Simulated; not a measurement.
# The cost of calculations on CH6FGeNO

CH6FGeNO (SMILES OC[NH][GeH2][F]) has 11 atoms, and is taken here as neutral and with spin multiplicity 1. A run at the r²SCAN-D4/def2-SVP level (118 basis functions) needed 5.7 s, on 2 threads of an AMD EPYC (Zen 3).

Neighbour distances include: Ge–F 1.74 Å, Ge–N 1.83 Å, C–O 1.42 Å, C–N 1.43 Å. Single points, computed with an electronic-structure code. Each run used 2 threads of an AMD EPYC (Zen 3).
- r²SCAN-D4 (def2-SVP, 118 functions; no search from other starts): 5.7 s; energy −2347.95442 hartree
- HF (STO-3G, 44 functions): 1.5 s; energy −2318.28418 hartree

No cost ratio is given, since the runs differ in settings.

The r²SCAN-D4/def2-SVP run was launched with `dft run input.yaml --threads 2 --pin off --max-ram 4350MiB --events-out events.jsonl --progress --plain --runs-dir runs`.

Times are wall-clock times, each measured once on a host shared with other jobs, which makes it rough. The times of the program are those of a development build of December 2026. Unless noted, its times include a search for a lower state from other starts. The results hold for the settings shown, and need not be converged.
